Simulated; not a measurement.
Timings for CH2FOSi: HF and r²SCAN

CH2FOSi (SMILES F.O[C][Si]) has 6 atoms, and is taken here as neutral and with spin multiplicity 2. A run at the r²SCAN-D4/def2-SVP level (70 basis functions) took 4.5 s, on 1 thread of an Arm Neoverse V1.

Neighbour distances: Si–C 1.74 Å, C–O 1.38 Å, F–H 0.97 Å, O–H 0.97 Å. No bond of normal length joins CHOSi and HF, which come within 1.55 Å. Single points, computed with an electronic-structure code. Settings: unrestricted. Each run used 1 thread of an Arm Neoverse V1.

Method     Basis                    Energy (hartree)  Wall time  Notes
r²SCAN-D4  def2-SVP (70 functions)  −503.32602        4.5 s      no search from other starts
HF         STO-3G (26 functions)    −495.84561        0.66 s

No ratio is drawn from the two times, since the runs differ in settings. ⟨S²⟩ of the unrestricted determinant reaches 1.47, against 0.75 for a pure spin state.

The r²SCAN-D4/def2-SVP run was launched with:
    dft run input.yaml --threads 1 --pin off --max-ram 2610MiB --events-out events.jsonl --progress --plain --runs-dir runs

Times are wall-clock times, each measured once on a host shared with other jobs, which makes it rough. The program was a development build of December 2026, and later builds may differ in speed. Unless noted, its times include a search for a lower state from other starts. Results belong to these settings; their convergence is not shown here.
